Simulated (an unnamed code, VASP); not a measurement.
# AuAsI6: results and run times by method

The system is a crystal of composition AuAsI6. A relaxation of cell and atoms at the r²SCAN+rVV10 level (8 atoms, 4×4×4 k mesh) needed 4.3 min in the unnamed code, on 4 threads of an Intel Xeon at 2.5 GHz (Skylake/Cascade Lake).

Starting cell: 8 atoms, space group R-3, edges of 7.736 Å, angles of 52.1°, 33.34 Å³ per atom. Relaxation of cell and atoms, computed with the unnamed code. Further output: fields on a grid. Settings: plane waves to 500 eV with PAW; a 4×4×4 k mesh; no spin polarisation. r²SCAN+rVV10 took 4.3 min on 4 threads of an Intel Xeon at 2.5 GHz (Skylake/Cascade Lake). Result: relaxed volume 34.42 Å³/atom, no gap.

The cell is the same as at the start above. Single point with forces and stress, run with VASP 6.6.1. Settings: plane waves to 500 eV with PAW (As, Au, I); a 4×4×4 k mesh; no spin polarisation; PBEsol, with 1 MPI rank on an Intel Xeon. Result: no gap, pressure 0.0 GPa, largest force 0.011 eV/Å.

The r²SCAN+rVV10 run was launched with `dft run input.yaml --threads 4 --pin off --max-ram 4608MiB --backend cpu --events-out ev --progress --plain --runs-dir out`.

Times are wall-clock times, each measured once on a shared host, where other jobs can slow it. The unnamed code was a development build of December 2026, and later builds may differ in speed. The results hold for the settings shown, and need not be converged.
